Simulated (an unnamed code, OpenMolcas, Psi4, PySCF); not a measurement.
C2F3Si: results and run times by method

C2F3Si (SMILES [C]#C[Si](F)(F)F) has 6 atoms, and is taken here as neutral and with spin multiplicity 2. A run at the CCSD(T)/cc-pVDZ level (88 basis functions) took 2.6 min in the unnamed code, on 1 thread of an Arm Neoverse V2.

Neighbour distances: Si–F 1.57 Å, Si–C 1.80 Å, C–C 1.21 Å. Single points, computed with the unnamed code. Settings: cc-pVDZ (88 functions); unrestricted. Each run used 1 thread of an Arm Neoverse V2.

Method    Energy (hartree)  Correlation energy (hartree)  Wall time  Notes
PBE       −664.70256        –                             14 s
SVWN5     −661.47816        –                             6.3 s
r²SCAN    −665.05197        –                             33 s
HF        −663.04081        –                             16 s
HSE06     −664.71523        –                             14 s
PBE0      −664.73701        –                             14 s
ωB97X     −665.14209        –                             57 s
PBE-QIDH  −664.51910        –                             20 s       10 frozen orbitals
MP2       −663.86728        −0.82647                      22 s       10 frozen orbitals
RPA@PBE   −664.24234        −1.26910                      27 s       10 frozen orbitals
CCSD(T)   −663.92764        −0.88683                      2.6 min    10 frozen orbitals

No ratio to PBE is drawn for the higher levels, because of different settings or searches for a lower state. ⟨S²⟩ of the unrestricted determinant reaches 1.18, against 0.75 for a pure spin state. MP2 gives 93 % of the correlation energy of CCSD(T).

The geometry is the same as above. Single points, computed with Psi4 1.11. Settings: cc-pVDZ (88 functions); unrestricted.

Method  Energy (hartree)  Correlation energy (hartree)  Dipole (D)  Hardware                                               Notes
PBE     −664.70256        –                             1.12        1 thread, Intel Xeon Platinum 8488C (Sapphire Rapids)  also forces
r²SCAN  −665.05194        –                             1.35        1 thread, Intel Xeon Platinum 8488C (Sapphire Rapids)  also forces
HF      −663.04081        –                             1.92        1 thread, Intel Xeon Platinum 8488C (Sapphire Rapids)
PBE0    −664.73701        –                             1.44        1 thread, Intel Xeon 6975P-C (Granite Rapids)          also forces
B2PLYP  −664.82951        –                             –           1 thread, Intel Xeon 6975P-C (Granite Rapids)          10 frozen orbitals; density fitting for correlation
MP2     −663.86728        −0.82647                      –           1 thread, Intel Xeon Platinum 8488C (Sapphire Rapids)  10 frozen orbitals
MP3     −663.87532        −0.83451                      –           1 thread, Intel Xeon 6975P-C (Granite Rapids)          10 frozen orbitals
CCSD    −663.90645        −0.86564                      –           1 thread, Intel Xeon 6975P-C (Granite Rapids)          10 frozen orbitals

⟨S²⟩ of the unrestricted determinant reaches 1.18, against 0.75 for a pure spin state. MP2 gives 95 % of the correlation energy of CCSD. The T1 diagnostic reaches 0.053, so coupled cluster is less dependable here than usual.

The geometry is the same as above. Single points, run with OpenMolcas 26.06. Settings: cc-pVDZ (88 functions); unrestricted. Each run used 1 thread of an AMD EPYC 7R43 (Zen 3).

Method  Energy (hartree)  Dipole (D)  Notes
PBE     −664.70256        1.12        also forces
r²SCAN  −665.05197        1.35
HF      −663.04081        1.92        also forces
B3LYP   −665.24870        1.35        also forces

⟨S²⟩ of the unrestricted determinant reaches 1.18, against 0.75 for a pure spin state.

The geometry is the same as above. Single points with forces, run with PySCF 2.14.0. Settings: unrestricted. Each run used 1 thread of an AMD EPYC 9R45 (Zen 5).

Method  Basis                    Energy (hartree)  Correlation energy (hartree)  Dipole (D)  Notes
PBE     cc-pVTZ (184 functions)  −664.88189        –                             1.09
TPSS    6-31G (58 functions)     −665.10049        –                             2.05
HF      def2-SVP (88 functions)  −662.64970        –                             1.90
PBE0    def2-SVP (88 functions)  −664.35614        –                             1.47
MP2     def2-SVP (88 functions)  −663.46854        −0.81884                      –           10 frozen orbitals

⟨S²⟩ of the unrestricted determinant reaches 1.19, against 0.75 for a pure spin state.

The CCSD(T)/cc-pVDZ run was launched with:
    dft run in.yaml --threads 1 --pin off --max-ram 3480MiB --events-out events.jsonl --progress --plain --runs-dir runs

Times are wall-clock times, each measured once on a host shared with other jobs, which makes it rough. The unnamed code was a development build of December 2026, and later builds may differ in speed. Unless noted, its times include a search for a lower state from other starts. The results hold for the settings shown, and need not be converged.
